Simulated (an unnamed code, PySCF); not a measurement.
What r²SCAN cost for C4HF3O2

C4HF3O2 (SMILES O=c1cc1OC(F)(F)F) has 10 atoms, and is taken here as neutral and with spin multiplicity 1.

Neighbour distances: C–F 1.32 to 1.33 Å, C–O 1.18 to 1.35 Å, C–C 1.35 to 1.44 Å, C–H 1.07 Å. Single points, computed with the unnamed code. Hardware for each run: 4 threads of an Arm Neoverse V1.

Method     Basis                     Energy (hartree)  Wall time  Notes
r²SCAN-D4  def2-SVP (131 functions)  −602.18317        1.7 s      no search from other starts
HF         STO-3G (46 functions)     −591.87294        0.16 s

No ratio is drawn from the two times, since the runs differ in settings.

Neighbour distances: C–F 1.32 to 1.33 Å, C–O 1.18 to 1.35 Å, C–C 1.35 to 1.44 Å, C–H 1.07 Å. TDDFT calculation with polarisability, computed with PySCF 2.14.0 (with in-house routines). Settings: def2-SVPD (203 functions); density fitting; PBE0 (6 singlets and 2 triplets). Result: lowest singlet excitation 4.93 eV, HOMO–LUMO gap 6.54 eV.

The r²SCAN-D4/def2-SVP run was launched with:
    dft run input.yaml --threads 4 --pin off --max-ram 7830MiB --events-out events.jsonl --progress --plain --runs-dir runs

Times are wall-clock times, each measured once on a shared host, where other jobs can slow it. The times of the unnamed code are those of a development build of December 2026. Unless noted, its times include a search for a lower state from other starts. The results hold for the settings shown, and need not be converged.
